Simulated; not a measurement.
# The cost of calculations on CH6OSiZn

CH6OSiZn has 10 atoms, and is taken here as neutral and with spin multiplicity 1. A run at the CCSD(T)/def2-TZVPP level (252 basis functions) finished in 4.2 min, on 4 threads of an Arm Neoverse N1. Every run below took under five minutes.

Neighbour distances: Si–O 1.64 Å, C–O 1.41 Å, Si–H 1.48 to 1.49 Å, C–H 1.09 to 1.10 Å. No bond of normal length joins CH6OSi and Zn, which come within 3.37 Å. Single points, computed with an electronic-structure code. Hardware for each run: 4 threads of an Arm Neoverse N1.

| Method | Basis | Energy (hartree) | Correlation energy (hartree) | HOMO–LUMO gap (eV) | Dipole (D) | Wall time | Notes |
| --- | --- | --- | --- | --- | --- | --- | --- |
| PBE-D4 | def2-TZVPP (252 functions) | −2185.34667 | – | 4.50 | 1.13 | 4.3 s | also forces |
| r²SCAN-D4 | def2-TZVPP (252 functions) | −2185.79144 | – | 4.99 | 1.20 | 8.5 s | also forces |
| PBE0-D4 | def2-TZVPP (252 functions) | −2185.40010 | – | 5.89 | – | 5.0 s |  |
| ωB97M-V | def2-TZVPP (252 functions) | −2185.72718 | – | 9.42 | 1.20 | 21 s | also forces |
| ωB97X-V | def2-TZVPP (252 functions) | −2185.64524 | – | 9.62 | – | 14 s |  |
| B2PLYP | def2-TZVPP (252 functions) | −2185.41440 | – | – | – | 10 s | 16 frozen orbitals |
| MP2 | def2-QZVPP (464 functions) | −2184.21606 | −1.11438 | – | – | 38 s | 16 frozen orbitals |
| CCSD(T) | def2-TZVPP (252 functions) | −2184.11439 | −1.06797 | – | – | 4.2 min | 16 frozen orbitals |

At the same numerical settings on the same kind of machine, r²SCAN-D4/def2-TZVPP took about 2.0 times as long as PBE-D4/def2-TZVPP, and ωB97M-V/def2-TZVPP about 4.8 times. No ratio to PBE-D4/def2-TZVPP is drawn for the other higher levels, since the runs differ in settings.

The CCSD(T)/def2-TZVPP run was launched with `dft run in.yaml --threads 4 --pin off --events-out ev --progress --plain --max-ram 10444MiB`.

Each time is the wall time of a single run on a shared host, where other jobs can slow it. The program was a development build of December 2026, and later builds may differ in speed. Unless noted, its times include a search for a lower state from other starts. Results belong to these settings; their convergence is not shown here.
